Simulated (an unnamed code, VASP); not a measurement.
# HgSn2Se4 at 2 levels of theory: results, times and hardware

The system is a crystal of composition HgSn2Se4. A run at the PBE0 level (7 atoms, 2×2×2 k mesh) took 11 min in VASP, with 1 MPI rank on an Intel Xeon Platinum 8375C (Ice Lake).

Cell: 7 atoms, space group I-4, edges of 5.952, 5.952 and 7.016 Å, angles of 64.9°, 64.9° and 90°, 28.41 Å³ per atom. Single point with forces and stress, computed with VASP 6.6.1. Settings: plane waves to 400 eV with PAW (Hg, Se, Sn_d); a 2×2×2 k mesh; no spin polarisation. PBE0 took 11 min with 1 MPI rank on an Intel Xeon Platinum 8375C (Ice Lake). Result: no gap, pressure 11.3 GPa, largest force 1.622 eV/Å.

The forces show that the atoms are well away from equilibrium. The time of PBE0 includes a first step with PBE, which took 27 s.

Another cell: 7 atoms, space group I-4, edges of 5.881, 5.881 and 6.932 Å, angles of 64.9°, 64.9° and 90°, 27.40 Å³ per atom. Single point with forces, stress and fields on a grid, computed with the unnamed code. Settings: plane waves to 500 eV with PAW; a 4×4×4 k mesh; no spin polarisation; r²SCAN. Result: no gap, pressure 15.8 GPa, largest force 1.733 eV/Å.

The forces show that the atoms are well away from equilibrium.

Each step of the PBE0 run was launched with `mpirun -np 1 vasp_std > vasp.out`.

Times are wall-clock times, each measured once on a host shared with other jobs, which makes it rough. The 2×2×2 mesh is coarse, and a denser one would cost more. The results hold for the settings shown, and need not be converged.
